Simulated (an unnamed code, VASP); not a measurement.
# Li2HfN2 at 2 levels of theory: results, times and hardware

The system is a crystal of composition Li2HfN2. A relaxation of cell and atoms at the r²SCAN+rVV10 level (5 atoms, 8×8×8 k mesh) needed 1.9 min in the unnamed code, on 2 threads of an Intel Xeon at 2.5 GHz (Skylake/Cascade Lake).

Starting cell: 5 atoms, space group I4/mmm, edges of 4.174 Å, angles of 127.1°, 127.1° and 78.1°, 8.96 Å³ per atom. Relaxation of cell and atoms, computed with the unnamed code. Further output: fields on a grid. Settings: plane waves to 500 eV with PAW; an 8×8×8 k mesh; no spin polarisation. r²SCAN+rVV10 took 1.9 min on 2 threads of an Intel Xeon at 2.5 GHz (Skylake/Cascade Lake). Result: relaxed volume 9.00 Å³/atom, no gap.

The cell is the same as at the start above. Single point with forces and stress, computed with VASP 6.6.1. Settings: plane waves to 750 eV with PAW (Hf_pv, Li_sv, N); a 10×10×10 k mesh; no spin polarisation; PBEsol, with 1 MPI rank on an AMD EPYC (Zen 5). Result: no gap, pressure −1.0 GPa, largest force 0.026 eV/Å.

The r²SCAN+rVV10 run was launched with `dft run input.yaml --threads 2 --pin off --max-ram 2211MiB --backend cpu --events-out ev --progress --plain --runs-dir out`.

Times are wall-clock times, each measured once on a shared host, where other jobs can slow it. The unnamed code was a development build of December 2026, and later builds may differ in speed. The results hold for the settings shown, and need not be converged.
